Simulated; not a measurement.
BSiH5S: results and run times by method

BSiH5S (SMILES B.[SiH]S) has 8 atoms, and is taken here as neutral and with spin multiplicity 1. A run at the CCSD(T)/aug-cc-pVDZ level (122 basis functions) took 18 s, on 1 thread of an Intel Xeon at 2.7 GHz. Every run below took under a minute.

Neighbour distances: Si–S 2.17 Å, S–H 1.33 Å, Si–H 1.52 Å, B–H 1.17 to 1.18 Å. No bond of normal length joins SiH2S and BH3, which come within 1.59 Å. Single points, computed with an electronic-structure code. Settings: aug-cc-pVDZ (122 functions). Hardware for each run: 1 thread of an Intel Xeon at 2.7 GHz.

Method    Energy (hartree)  Correlation energy (hartree)  Wall time  Notes
revPBE    −715.34547        –                             3.0 s
B3LYP-D4  −715.54080        –                             3.9 s
PBE0      −715.17709        –                             3.3 s
ωB97M-V   −715.40841        –                             19 s
B2PLYP    −715.17997        –                             8.1 s      11 frozen orbitals
RPA@PBE   −714.61874        −0.65201                      9.6 s      11 frozen orbitals
CCSD(T)   −714.41634        −0.41483                      18 s       11 frozen orbitals

On like hardware and at like settings, ωB97M-V took about 6.5 times as long as revPBE, B2PLYP about 2.7 times and RPA@PBE about 3.2 times. No ratio to revPBE is drawn for CCSD(T), since the runs differ in settings.

The CCSD(T) run was launched with:
    dft run input.yaml --threads 1 --pin off --max-ram 2610MiB --events-out events.jsonl --progress --plain --runs-dir runs

Times are wall-clock times, each measured once on a shared host, where other jobs can slow it. The times of the program are those of a development build of December 2026. Unless noted, its times include a search for a lower state from other starts. Results belong to these settings; their convergence is not shown here.
